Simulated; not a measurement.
What r²SCAN and CCSD(T) cost for InSiNH4

InSiNH4 has 7 atoms, and is taken here as neutral and with spin multiplicity 1. A run at the CCSD(T)/def2-TZVP level (142 basis functions) needed 87 s, on 1 thread of an AMD EPYC (Zen 3).

Neighbour distances include: In–Si 2.76 Å, In–N 2.66 Å, Si–N 1.85 Å, Si–H 1.51 Å. Single points, run with an electronic-structure code. Settings: core potential. Each one ran with 1 thread of an AMD EPYC (Zen 3).

Method   Basis                       Energy (hartree)  Correlation energy (hartree)  HOMO–LUMO gap (eV)  Dipole (D)  Wall time  Notes
PBE0     def2-TZVPD (172 functions)  −536.64710        –                             3.36                1.85        17 s       also forces
CCSD(T)  def2-TZVP (142 functions)   −535.61488        −0.64900                      –                   –           87 s       10 frozen orbitals

No ratio is drawn from the two times, since the runs differ in settings.

Another geometry was used too. Neighbour distances include: In–Si 2.71 Å, In–N 2.42 Å, Si–N 1.89 Å, Si–H 1.49 to 1.50 Å. Single point, computed with an electronic-structure code. Settings: def2-SVP (78 functions); no search from other starts; core potential. r²SCAN-D4 took 5.4 s on 1 thread of an AMD EPYC (Zen 3). Result: energy −536.66869 hartree, HOMO–LUMO gap 2.48 eV.

The CCSD(T)/def2-TZVP run was launched with:
    dft run input.yaml --threads 1 --pin off --max-ram 2610MiB --events-out events.jsonl --progress --plain --runs-dir runs

Times are wall-clock times, each measured once on a shared host, where other jobs can slow it. The program was a development build of December 2026, and later builds may differ in speed. Unless noted, its times include a search for a lower state from other starts. Results belong to these settings; their convergence is not shown here.
